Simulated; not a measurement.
# Ca2Bi: results and run times by method

The system is a crystal of composition Ca2Bi. A run at the r²SCAN level (3 atoms, 10×10×10 k mesh) finished in 29 s, on 1 thread of an Intel Xeon Platinum 8175M (Skylake). Every run below took under a minute.

Starting cell: 3 atoms, space group Fm-3m, edges of 5.103 Å, angles of 60°, 31.33 Å³ per atom. Relaxation of cell and atoms, run with an electronic-structure code. Settings: plane waves to 420 eV with PAW; a 5×5×5 k mesh; no spin polarisation. PBE took 5.0 s on 1 thread of an Intel Xeon Platinum 8175M (Skylake). Result: relaxed volume 36.14 Å³/atom, no gap.

Another cell: 3 atoms, space group Fm-3m, edges of 5.352 Å, angles of 120°, 120° and 90°, 36.13 Å³ per atom. Single point with forces and stress, computed with an electronic-structure code. Settings: plane waves to 500 eV with PAW; a 10×10×10 k mesh; no spin polarisation. r²SCAN took 29 s on 1 thread of an Intel Xeon Platinum 8175M (Skylake). Result: no gap, pressure −0.7 GPa.

The r²SCAN run was launched with `dft run input.yaml --threads 1 --pin off --max-ram 2560MiB --backend cpu --events-out ev --progress --plain --runs-dir out`.

Times are wall-clock times, each measured once on a host shared with other jobs, which makes it rough. The program was a development build of December 2026, and later builds may differ in speed. Results belong to these settings; their convergence is not shown here.
